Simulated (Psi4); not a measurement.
# C2HCl2 at 3 levels of theory: results, times and hardware

C2HCl2 has 5 atoms, and is taken here with a charge of +1 and with spin multiplicity 1. A run at the MP3/6-311+G** level (110 basis functions) needed 6.3 s in Psi4, on 1 thread of an Intel Xeon Platinum 8488C (Sapphire Rapids). Every run below took under five minutes.

Neighbour distances: C–Cl 1.72 to 1.80 Å, C–C 1.28 Å, C–H 1.06 Å. Single points, computed with Psi4 1.11. Settings: 6-311+G** (110 functions). Each one ran with 1 thread of an Intel Xeon Platinum 8488C (Sapphire Rapids).
- ωB97X-V: 62 s; energy −996.59265 hartree, HOMO–LUMO gap 7.26 eV
- DSD-PBEP86 (12 frozen orbitals): 16 s; energy −995.91223 hartree
- MP3 (12 frozen orbitals): 6.3 s; energy −995.42962 hartree, correlation energy −0.54938 hartree

On like hardware and at like settings, DSD-PBEP86 took about 0.26 times as long as ωB97X-V, and MP3 about 0.10 times. A ratio under one can come from fewer iterations or a quieter host.

The MP3 run was launched with `python run.py`.

Each time is the wall time of a single run on a host shared with other jobs, which makes it rough. Results belong to these settings; their convergence is not shown here.
